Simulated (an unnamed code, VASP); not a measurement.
# How long does r²SCAN take for Ga2SeS3?

The system is a crystal of composition Ga2SeS3. A run at the r²SCAN level (6 atoms, 12×12×12 k mesh) needed 2.3 min in the unnamed code, on 1 thread of an Intel Xeon Platinum 8259CL (Cascade Lake).

Starting cell: 6 atoms, space group I4/mmm, edges of 5.595 Å, angles of 110.3°, 110.3° and 107.8°, 22.46 Å³ per atom. Relaxation of cell and atoms, computed with VASP 6.6.1. Settings: plane waves to 500 eV with PAW (Ga_d, S, Se); a 3×3×3 k mesh; no spin polarisation; PBE with 1 MPI rank on an Intel Xeon Platinum 8481C (Sapphire Rapids). Result: relaxed volume 20.10 Å³/atom, no gap.

Another cell: 6 atoms, space group I4/mmm, edges of 8.826 Å, angles of 155.9°, 155.9° and 34.3°, 19.05 Å³ per atom. Single point with forces and stress, run with the unnamed code. Settings: plane waves to 500 eV with PAW; a 12×12×12 k mesh; no spin polarisation. r²SCAN took 2.3 min on 1 thread of an Intel Xeon Platinum 8259CL (Cascade Lake). Result: no gap, pressure −2.1 GPa, largest force 0.198 eV/Å.

The r²SCAN run was launched with `dft run input.yaml --threads 1 --pin off --max-ram 2560MiB --backend cpu --events-out ev --progress --plain --runs-dir out`.

Each time is the wall time of a single run on a host shared with other jobs, which makes it rough. The unnamed code was a development build of December 2026, and later builds may differ in speed. The 3×3×3 mesh is coarse. Results belong to these settings; their convergence is not shown here.
